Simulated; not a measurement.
# How long does RPA@PBE take for As2Se?

As2Se has 3 atoms, and is taken here as neutral and with spin multiplicity 5, which need not be its ground state. A run at the RPA@PBE/def2-TZVP level (144 basis functions) needed 3.7 s, on 4 threads of an Intel Xeon Platinum 8259CL (Cascade Lake), building on an earlier run. Every run below took under ten seconds.

Neighbour distances: As–Se 2.35 Å. Single points, run with an electronic-structure code. Settings: def2-TZVP (144 functions); unrestricted; no search from other starts; started from an earlier run. Hardware for each run: 4 threads of an Intel Xeon Platinum 8259CL (Cascade Lake).

| Method | Energy (hartree) | Correlation energy (hartree) | Wall time | Notes |
| --- | --- | --- | --- | --- |
| BLYP-D4 | −6873.42677 | – | 2.4 s |  |
| PBE-D4 | −6872.25458 | – | 2.6 s |  |
| B97M-V | −6872.00214 | – | 8.5 s |  |
| r²SCAN-D4 | −6873.25075 | – | 4.7 s |  |
| HF | −6868.27465 | – | 4.2 s |  |
| B3LYP-D4 | −6873.39822 | – | 4.5 s |  |
| PBE0-D4 | −6872.45659 | – | 4.8 s |  |
| r²SCANh-D4 | −6873.23740 | – | 7.0 s |  |
| MP2 | −6868.96740 | −0.69275 | 5.5 s | 27 frozen orbitals |
| RPA@PBE | −6869.27076 | −1.06124 | 3.7 s | 27 frozen orbitals |

No ratio to PBE-D4 is drawn for the higher levels, because of a start from an earlier run.

The RPA@PBE run was launched with `dft run in.yaml --threads 4 --pin off --events-out ev --progress --plain --max-ram 3916MiB`.

Each time is the wall time of a single run on a host shared with other jobs, which makes it rough. The times of the program are those of a development build of December 2026. Results belong to these settings; their convergence is not shown here.
